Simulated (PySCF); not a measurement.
# C4H7AuN: results and run times by method

C4H7AuN has 13 atoms, and is taken here with a charge of +1 and with spin multiplicity 1. A run at the PBE0-D3(BJ)/def2-TZVP level (237 basis functions) needed 15 s in PySCF, on 1 thread of an Arm Neoverse V1. Every run below took under a minute.

Neighbour distances: Au–N 1.98 Å, C–N 1.15 Å, C–C 1.44 to 1.54 Å, C–H 1.10 Å. Single points, computed with PySCF 2.14.0 (with in-house routines). Settings: def2-TZVP (237 functions); density fitting; core potential. Hardware for each run: 1 thread of an Arm Neoverse V1.
- BLYP-D3(BJ): 32 s; energy −346.84344 hartree, HOMO–LUMO gap 2.33 eV
- BP86-D3(BJ): 32 s; energy −347.08054 hartree, HOMO–LUMO gap 2.43 eV
- M06-L: 50 s; energy −346.99468 hartree, HOMO–LUMO gap 3.48 eV
- PBE0-D3(BJ): 15 s; energy −346.67719 hartree, HOMO–LUMO gap 4.99 eV

On like hardware and at like settings, PBE0-D3(BJ) took about 0.47 times as long as BLYP-D3(BJ). A ratio under one can come from fewer iterations or a quieter host. No ratio to BLYP-D3(BJ) is drawn for M06-L, since the runs differ in settings.

Each time is the wall time of a single run on a shared host, where other jobs can slow it. Results belong to these settings; their convergence is not shown here.
